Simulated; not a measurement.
How long does CCSD(T) take for C4H6OSeSi?

C4H6OSeSi (SMILES Oc1c[se]c([SiH3])c1) has 13 atoms, and is taken here as neutral and with spin multiplicity 1. A run at the CCSD(T)/def2-SVP level (150 basis functions) finished in 1.7 min, on 2 threads of an Arm Neoverse V1. Every run below took under five minutes.

Neighbour distances include: C–Se 1.86 to 1.88 Å, Si–C 1.86 Å, C–O 1.36 Å, C–C 1.38 to 1.43 Å. Single points, run with an electronic-structure code. Each run used 2 threads of an Arm Neoverse V1.

Method   Basis                       Energy (hartree)  Correlation energy (hartree)  Wall time  Notes
MP2      def2-TZVPP (329 functions)  −2919.94251       −1.27246                      29 s       19 frozen orbitals
CCSD(T)  def2-SVP (150 functions)    −2919.13135       −1.12648                      1.7 min    19 frozen orbitals

No ratio is drawn from the two times, since the runs differ in settings.

Another geometry was used too. Neighbour distances include: C–Se 1.85 to 1.88 Å, Si–C 1.88 Å, C–O 1.36 Å, C–C 1.36 to 1.42 Å. Single point, computed with an electronic-structure code. Settings: def2-SVP (150 functions); no search from other starts. r²SCAN-D4 took 5.1 s on 2 threads of an Arm Neoverse V1. Result: energy −2921.56726 hartree, HOMO–LUMO gap 3.91 eV.

The CCSD(T)/def2-SVP run was launched with:
    dft run input.yaml --threads 2 --pin off --max-ram 5220MiB --events-out events.jsonl --progress --plain --runs-dir runs

Times are wall-clock times, each measured once on a shared host, where other jobs can slow it. The program was a development build of December 2026, and later builds may differ in speed. Unless noted, its times include a search for a lower state from other starts. The results hold for the settings shown, and need not be converged.
